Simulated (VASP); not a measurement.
The cost of calculations on Sr3Y

The system is a crystal of composition Sr3Y. A relaxation of cell and atoms at the r²SCAN level (4 atoms, 4×4×4 k mesh) took 9.8 min in VASP, with 1 MPI rank on an Intel Xeon 6975P-C (Granite Rapids). Every run below took under ten minutes.

Cell: 4 atoms, space group Fm-3m, edges of 6.376 Å, angles of 60°, 45.82 Å³ per atom. Single point, run with VASP 6.6.1. Settings: plane waves to 520 eV with PAW (Sr_sv, Y_sv); a 4×4×4 k mesh; no spin polarisation. PBE took 37 s with 1 MPI rank on an Intel Xeon 6975P-C (Granite Rapids). Result: no gap, pressure 0.0 GPa.

Starting cell: 4 atoms, space group Fm-3m, edges of 6.003 Å, angles of 60°, 38.25 Å³ per atom. Relaxation of cell and atoms, computed with VASP 6.6.1. Settings: plane waves to 550 eV with PAW (Sr_sv, Y_sv); a 4×4×4 k mesh; no spin polarisation. r²SCAN took 9.8 min with 1 MPI rank on an Intel Xeon 6975P-C (Granite Rapids). Result: relaxed volume 46.94 Å³/atom, no gap.

The time of r²SCAN includes a first relaxation with PBE, which took 72 s. A busy host probably lengthened the run of r²SCAN.

Each step of the r²SCAN run was launched with:
    mpirun -np 1 vasp_std > vasp.out

Times are wall-clock times, each measured once on a host shared with other jobs, which makes it rough. Results belong to these settings; their convergence is not shown here.
